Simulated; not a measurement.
C4H12Mg2O2 at 8 levels of theory: results, times and hardware

C4H12Mg2O2 has 20 atoms, and is taken here as neutral and with spin multiplicity 1. A run at the RPA@PBE/def2-TZVP level (322 basis functions) finished in 12 s, on 4 threads of an AMD EPYC 7B13 (Zen 3), building on an earlier run. Every run below took under a minute.

Neighbour distances include: Mg–Mg 2.95 Å, Mg–O 1.95 to 1.96 Å, Mg–C 2.11 Å, C–C 1.53 Å. Single points, run with an electronic-structure code. Settings: def2-TZVP (322 functions); no search from other starts; started from an earlier run. Each one ran with 4 threads of an AMD EPYC 7B13 (Zen 3).

Method     Energy (hartree)  Correlation energy (hartree)  HOMO–LUMO gap (eV)  Dipole (D)  Wall time  Notes
PBE-D4     −709.90354        –                             3.43                0.51        4.0 s      also forces
revPBE-D4  −710.37705        –                             3.44                –           3.1 s
r²SCAN-D4  −710.31234        –                             4.03                –           6.5 s
PBE0-D4    −709.97074        –                             5.26                –           6.0 s
ωB97M-V    −710.36726        –                             8.59                –           15 s
PBE-QIDH   −709.84574        –                             –                   –           10 s       8 frozen orbitals
MP2        −709.26219        −1.58640                      –                   –           6.5 s      8 frozen orbitals
RPA@PBE    −710.12610        −2.52350                      –                   –           12 s       8 frozen orbitals

No ratio to PBE-D4 is drawn for the higher levels, since the runs differ in settings.

The RPA@PBE run was launched with:
    dft run in.yaml --threads 4 --pin off --events-out ev --progress --plain --max-ram 4787MiB

Times are wall-clock times, each measured once on a host shared with other jobs, which makes it rough. The program was a development build of December 2026, and later builds may differ in speed. Results belong to these settings; their convergence is not shown here.
